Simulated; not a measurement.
# What PBE and CCSD(T) cost for C2H4BF

C2H4BF has 8 atoms, and is taken here as neutral and with spin multiplicity 1. A run at the CCSD(T)/def2-TZVPP level (180 basis functions) took 41 s, on 2 threads of an Arm Neoverse V1.

Neighbour distances: C–F 1.31 Å, B–C 1.47 to 1.49 Å, C–H 1.09 Å, B–H 1.19 Å. Single points, run with an electronic-structure code. Settings: def2-TZVPP (180 functions). Hardware for each run: 2 threads of an Arm Neoverse V1.
- PBE-D4: 1.6 s; energy −203.06844 hartree
- r²SCAN-D4: 3.1 s; energy −203.19806 hartree
- B3LYP-D4: 2.2 s; energy −203.32375 hartree
- PBE0-D4: 2.1 s; energy −203.07435 hartree, HOMO–LUMO gap 4.18 eV
- ωB97M-V: 6.5 s; energy −203.21969 hartree
- CCSD(T) (4 frozen orbitals): 41 s; energy −202.90887 hartree, correlation energy −0.74314 hartree

At the same numerical settings on the same kind of machine, r²SCAN-D4 took about 1.9 times as long as PBE-D4, ωB97M-V about 3.9 times and CCSD(T) about 25 times.

The CCSD(T) run was launched with `dft run in.yaml --threads 2 --pin off --events-out ev --progress --plain --max-ram 4352MiB`.

Times are wall-clock times, each measured once on a host shared with other jobs, which makes it rough. The program was a development build of December 2026, and later builds may differ in speed. Unless noted, its times include a search for a lower state from other starts. Results belong to these settings; their convergence is not shown here.
